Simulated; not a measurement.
# CHGeSi: results and run times by method

CHGeSi has 4 atoms, and is taken here as neutral and with spin multiplicity 6, which need not be its ground state. A run at the CCSDT(Q)/cc-pVDZ level (64 basis functions) finished in 1.8 min, on 1 thread of an Arm Neoverse V1. Every run below took under five minutes.

Neighbour distances: Ge–Si 2.33 Å, Ge–C 1.90 Å, Si–H 1.54 Å. Single points, run with an electronic-structure code. Each run used 1 thread of an Arm Neoverse V1.

| Method | Basis | Energy (hartree) | Correlation energy (hartree) | Dipole (D) | Wall time | Notes |
| --- | --- | --- | --- | --- | --- | --- |
| PBE | cc-pVDZ (64 functions) | −2404.32574 | – | – | 14 s | unrestricted |
| revPBE | cc-pVDZ (64 functions) | −2404.61749 | – | – | 14 s | unrestricted |
| r²SCAN | cc-pVDZ (64 functions) | −2404.78076 | – | 0.09 | 26 s | unrestricted; also forces |
| HF | cc-pVDZ (64 functions) | −2402.45559 | – | – | 9.0 s | unrestricted |
| B3LYP | cc-pVDZ (64 functions) | −2404.89601 | – | – | 4.7 s | unrestricted |
| HSE06 | cc-pVDZ (64 functions) | −2404.39878 | – | – | 9.5 s | unrestricted |
| ωB97M-V | cc-pVDZ (64 functions) | −2404.67743 | – | 0.33 | 27 s | unrestricted; also forces |
| B2PLYP | cc-pVDZ (64 functions) | −2404.24495 | – | – | 6.0 s | 20 frozen orbitals; unrestricted |
| MP2 | cc-pVDZ (64 functions) | −2402.65246 | −0.20153 | – | 14 s | 20 frozen orbitals; restricted open-shell |
| RPA@PBE | cc-pVDZ (64 functions) | −2402.83584 | −0.43273 | – | 20 s | 20 frozen orbitals; unrestricted |
| MRCISD+Q(13,11) | cc-pVDZ (64 functions) | −2402.71176 | – | – | 30 s | frozen core; restricted open-shell |
| CCSD | STO-3G (33 functions) | −2375.10657 | −0.08693 | – | 2.1 s | 20 frozen orbitals; unrestricted; also forces |
| CCSDT(Q) | cc-pVDZ (64 functions) | −2402.71658 | −0.26099 | – | 1.8 min | 20 frozen orbitals; unrestricted |

No ratio to PBE/cc-pVDZ is drawn for the higher levels, because of different settings or searches for a lower state. The T1 diagnostic reaches 0.055, so coupled cluster is less dependable here than usual.

The CCSDT(Q)/cc-pVDZ run was launched with `dft run in.yaml --threads 1 --pin off --events-out ev --progress --plain --max-ram 2393MiB`.

Times are wall-clock times, each measured once on a host shared with other jobs, which makes it rough. The times of the program are those of a development build of December 2026. Unless noted, its times include a search for a lower state from other starts. The results hold for the settings shown, and need not be converged.
